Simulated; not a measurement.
# The cost of calculations on Sn22H28

Sn22H28 has 50 atoms, and is taken here with a charge of +1 and with spin multiplicity 2. A run at the PBE0-D4/def2-TZVP level (1268 basis functions) finished in 71 s, on one NVIDIA H100 GPU and 11 threads of an AMD EPYC 7R13 (Zen 3). Every run below took under five minutes.

Neighbour distances: Sn–Sn 2.82 to 2.83 Å, Sn–H 1.74 to 1.75 Å. Single points, run with an electronic-structure code. Settings: def2-TZVP (1268 functions); unrestricted; no search from other starts; density fitting; core potential. Hardware for each run: one NVIDIA H100 GPU and 11 threads of an AMD EPYC 7R13 (Zen 3).

| Method | Energy (hartree) | Wall time | Notes |
| --- | --- | --- | --- |
| PBE-D4 | −4731.79968 | 20 s | started from an earlier run |
| BHLYP-D4 | −4730.38244 | 66 s | started from an earlier run |
| PBE0-D4 | −4732.02915 | 71 s |  |

No ratio to PBE-D4 is drawn for BHLYP-D4 or PBE0-D4, because of different settings or a start from an earlier run.

The PBE0-D4 run was launched with `dft run in.yaml --threads 11 --pin off --events-out ev --progress --plain --max-ram 110592MiB --backend cuda --devices 0, --max-vram 75GiB`.

Times are wall-clock times, each measured once on a host shared with other jobs, which makes it rough. The program was a development build of December 2026, and later builds may differ in speed. The results hold for the settings shown, and need not be converged.
